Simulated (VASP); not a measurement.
# Timings for La4NbGa3O12: PBE, r²SCAN and more

The system is a supercell of composition La4NbGa3O12 with a charge of +2 per cell. A run at the r²SCAN level (20 atoms, 2×2×2 shifted k mesh) took 8.8 min in VASP, with 1 MPI rank on an Intel Xeon Platinum 8488C (Sapphire Rapids).

Cell: 20 atoms, edges of 7.729, 7.729 and 3.865 Å, angles of 90°, 11.54 Å³ per atom. Single points with forces and stress, run with VASP 6.6.1. Settings: a 2×2×2 shifted k mesh; no spin polarisation.

| Method | Basis | Largest force (eV/Å) | Wall time | Hardware | Notes |
| --- | --- | --- | --- | --- | --- |
| PBE | PAW (Ga_d, La, Nb_sv, O), 520 eV | 5.757 | 3.7 min | 1 MPI rank, Intel Xeon | also fields on a grid |
| PBEsol | PAW (Ga_d, La, Nb_sv, O), 520 eV | 5.612 | 4.0 min | 1 MPI rank, Intel Xeon |  |
| r²SCAN | PAW (Ga_d, La, Nb_sv, O), 580 eV | 5.941 | 8.8 min | 1 MPI rank, Intel Xeon Platinum 8488C (Sapphire Rapids) |  |

No ratio to PBE is drawn for r²SCAN, since the runs differ in hardware and settings. The forces show that the atoms are well away from equilibrium. The time of r²SCAN includes a first step with PBE, which took 2.6 min. A busy host probably lengthened the run of r²SCAN.

Each step of the r²SCAN run was launched with `mpirun -np 1 vasp_std > vasp.out`.

Times are wall-clock times, each measured once on a shared host, where other jobs can slow it. The 2×2×2 mesh is coarse, and a denser one would cost more. The results hold for the settings shown, and need not be converged.
